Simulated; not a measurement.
# C5H7GeNO: results and run times by method

C5H7GeNO (SMILES C=Cc1nco[c]1[GeH3]) has 15 atoms, and is taken here as neutral and with spin multiplicity 1. A run at the CCSD(T)/def2-SVP level (165 basis functions) took 3.3 min, on 2 threads of an Arm Neoverse V1. Every run below took under five minutes.

Neighbour distances include: Ge–C 1.95 Å, C–O 1.35 to 1.38 Å, C–N 1.29 to 1.39 Å, C–C 1.34 to 1.46 Å. Single points, computed with an electronic-structure code. Hardware for each run: 2 threads of an Arm Neoverse V1.

| Method | Basis | Energy (hartree) | Correlation energy (hartree) | Wall time | Notes |
| --- | --- | --- | --- | --- | --- |
| MP2 | def2-TZVPP (363 functions) | −2399.64469 | −1.47749 | 45 s | 16 frozen orbitals |
| CCSD(T) | def2-SVP (165 functions) | −2398.85591 | −1.31900 | 3.3 min | 16 frozen orbitals |

No cost ratio is given, since the runs differ in settings.

Another geometry was used too. Neighbour distances include: Ge–C 1.93 Å, C–O 1.33 to 1.36 Å, C–N 1.29 to 1.37 Å, C–C 1.33 to 1.44 Å. Single point, run with an electronic-structure code. Settings: def2-SVP (165 functions); no search from other starts. r²SCAN-D4 took 4.8 s on 2 threads of an Arm Neoverse V1. Result: energy −2400.98678 hartree, HOMO–LUMO gap 4.02 eV.

The CCSD(T)/def2-SVP run was launched with `dft run input.yaml --threads 2 --pin off --max-ram 5220MiB --events-out events.jsonl --progress --plain --runs-dir runs`.

Times are wall-clock times, each measured once on a shared host, where other jobs can slow it. The times of the program are those of a development build of December 2026. Unless noted, its times include a search for a lower state from other starts. Results belong to these settings; their convergence is not shown here.
